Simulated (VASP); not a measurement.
# BAs: elastic constants with PBE

BAs:

```
CELL_PARAMETERS angstrom
2.12755 0.00000 0.00000
0.00000 3.17406 0.00000
0.00000 0.00000 4.95098
ATOMIC_POSITIONS crystal
B 0.00000 0.50000 0.00000
As 0.50000 0.50000 0.50000
```

- Program: VASP 6.6.1
- Task: elastic constants
- Functional: PBE
- Potentials or basis: VASP PAW PBE potentials, release 64 (B, As)
- Cutoff: 600 eV
- k mesh: 9 × 6 × 5
- Occupations: fermi-dirac, width 0.05 eV
- Spin: no spin polarisation
- Dipole correction: no
- Ions in elastic constants: relaxed
- Further INCAR settings: ALGO = Normal; EDIFF = 1e-08; IBRION = 6; POTIM = 0.015; NSW = 1; ISIF = 3

* Voigt bulk modulus: 82 GPa
* Highest phonon frequency at Γ, LO-TO splitting left out: 114 cm⁻¹
* Most unstable mode: 253i cm⁻¹

Phonon frequencies in cm⁻¹ (negative: imaginary):
```csv
q point,frequencies
"(0.000, 0.000, 0.000)",-253 -226 0 0 0 114
```

Elastic tensor in Voigt notation (GPa, in the Cartesian axes of the cell as first typed):
```
331 107 134   0   0   0
107 -80 -13   0   0   0
134 -13  35   0   0   0
  0   0   0  13   0   0
  0   0   0   0 -39   0
  0   0   0   0   0  17
```

Clamped-ion elastic tensor (GPa):
```
331 107 134   0   0   0
107 -80 -13   0   0   0
134 -13  35   0   0   0
  0   0   0  13   0   0
  0   0   0   0 -39   0
  0   0   0   0   0  17
```

Run time: 3.8 min on 1 thread of Intel(R) Xeon(R) Platinum 8488C (Sapphire Rapids), on a shared host, peak memory 0.19 GiB.

Pressure term: the pressures along x, y and z are 30.0, −6.8 and −5.4 GPa, from OUTCAR's first "in kB" line. VASP's IBRION = 6 tables leave the pressure out of the nine constants of the upper-left block (C11, C12, …, C33). This is a convention, and it matters only for a stressed cell: the moduli and the test of stability need the slopes of stress against strain, which include it. So each of those nine had the mean of the pressures along its two axes added, and the others, such as C44, are unchanged. For a stress that isn't hydrostatic this is approximate, and the constants may still be off by about 37 GPa. That makes C11 331 GPa in place of 301, and the Voigt bulk modulus 82 GPa in place of 77.

Caveat: the cell is under stress, which shifts elastic constants; some modes are imaginary; the elastic tensor has a negative eigenvalue, so either the cell is unstable as it stands or the mesh is too thin; this functional lacks dispersion, which binds the layers, so the pressure and a relaxed spacing across them are unreliable.
